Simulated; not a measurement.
# The cost of calculations on CH6GaNO2

CH6GaNO2 (SMILES C[O][Ga]([NH2])[OH]) has 11 atoms, and is taken here as neutral and with spin multiplicity 1. A run at the CCSD(T)/def2-TZVPP level (256 basis functions) needed 5.8 min, on 4 threads of an Arm Neoverse V1.

Neighbour distances include: Ga–O 1.77 to 1.78 Å, Ga–N 1.81 Å, C–O 1.41 Å, O–H 0.96 Å. Single points, run with an electronic-structure code. Each one ran with 4 threads of an Arm Neoverse V1.

| Method | Basis | Energy (hartree) | Correlation energy (hartree) | HOMO–LUMO gap (eV) | Dipole (D) | Wall time | Notes |
| --- | --- | --- | --- | --- | --- | --- | --- |
| LDA | def2-TZVPP (256 functions) | −2167.01189 | – | 4.49 | – | 1.5 s |  |
| BLYP-D4 | def2-TZVPP (256 functions) | −2171.96960 | – | 4.45 | – | 2.6 s |  |
| B97M-V | def2-TZVPP (256 functions) | −2171.51935 | – | 5.06 | – | 13 s |  |
| r²SCAN-D4 | def2-TZVPP (256 functions) | −2171.81209 | – | 5.28 | 2.10 | 6.5 s | also forces |
| HSE06-D4 | def2-TZVPP (256 functions) | −2171.41364 | – | 6.20 | – | 4.3 s |  |
| PBE0-D4 | def2-TZVPP (256 functions) | −2171.42639 | – | 6.98 | – | 3.9 s |  |
| r²SCANh-D4 | def2-TZVPP (256 functions) | −2171.78672 | – | 6.16 | – | 7.0 s |  |
| PBE-QIDH | def2-TZVPP (256 functions) | −2171.05666 | – | – | – | 7.5 s | 13 frozen orbitals |
| MP2 | def2-QZVPP (497 functions) | −2170.43043 | −1.41163 | – | – | 32 s | 13 frozen orbitals |
| RPA@PBE | def2-TZVPP (256 functions) | −2170.59002 | −1.70175 | – | – | 8.0 s | 13 frozen orbitals |
| CCSD(T) | def2-TZVPP (256 functions) | −2170.12094 | −1.15519 | – | – | 5.8 min | 13 frozen orbitals |

With matching settings and hardware, PBE-QIDH/def2-TZVPP took about 5.0 times as long as LDA/def2-TZVPP, RPA@PBE/def2-TZVPP about 5.3 times and CCSD(T)/def2-TZVPP about 230 times. No ratio to LDA/def2-TZVPP is drawn for r²SCAN-D4/def2-TZVPP or MP2/def2-QZVPP, since the runs differ in settings.

The CCSD(T)/def2-TZVPP run was launched with `dft run in.yaml --threads 4 --pin off --events-out ev --progress --plain --max-ram 10444MiB`.

Times are wall-clock times, each measured once on a host shared with other jobs, which makes it rough. The times of the program are those of a development build of December 2026. Unless noted, its times include a search for a lower state from other starts. The results hold for the settings shown, and need not be converged.
